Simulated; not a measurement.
# Timings for In7As7H20: PBE, HSE06 and more

In7As7H20 has 34 atoms, and is taken here as neutral and with spin multiplicity 1. A run at the HSE06-D4/def2-mTZVP level (564 basis functions) needed 17 s, on one NVIDIA H100 GPU and 2 threads of an AMD EPYC 7R13 (Zen 3). Every run below took under a minute.

Neighbour distances: In–As 2.63 to 2.76 Å, In–H 1.74 to 1.75 Å, As–H 1.53 Å. Single points, run with an electronic-structure code. Settings: no search from other starts; density fitting; core potential. Each one ran with one NVIDIA H100 GPU and 2 threads of an AMD EPYC 7R13 (Zen 3).

| Method | Basis | Energy (hartree) | HOMO–LUMO gap (eV) | Dipole (D) | Wall time | Notes |
| --- | --- | --- | --- | --- | --- | --- |
| PBE-D4 | def2-SVP (506 functions) | −16990.06748 | 3.62 | 2.61 | 6.5 s | started from an earlier run; also forces |
| r²SCAN-D4 | def2-SVP (506 functions) | −16992.89171 | 4.05 | – | 7.0 s | started from an earlier run |
| HSE06-D4 | def2-mTZVP (564 functions) | −16992.49193 | – | 2.61 | 17 s | also forces |
| PBE0-D4 | def2-SVP (506 functions) | −16990.56082 | 5.26 | – | 7.5 s | started from an earlier run |

No ratio to PBE-D4/def2-SVP is drawn for r²SCAN-D4/def2-SVP, HSE06-D4/def2-mTZVP or PBE0-D4/def2-SVP, since the runs differ in settings.

The HSE06-D4/def2-mTZVP run was launched with `dft run in.yaml --threads 2 --pin off --events-out ev --progress --plain --max-ram 32768MiB --backend cuda --devices 0, --max-vram 18GiB`.

Times are wall-clock times, each measured once on a host shared with other jobs, which makes it rough. Other jobs may have used the GPU too. The program was a development build of December 2026, and later builds may differ in speed. Results belong to these settings; their convergence is not shown here.
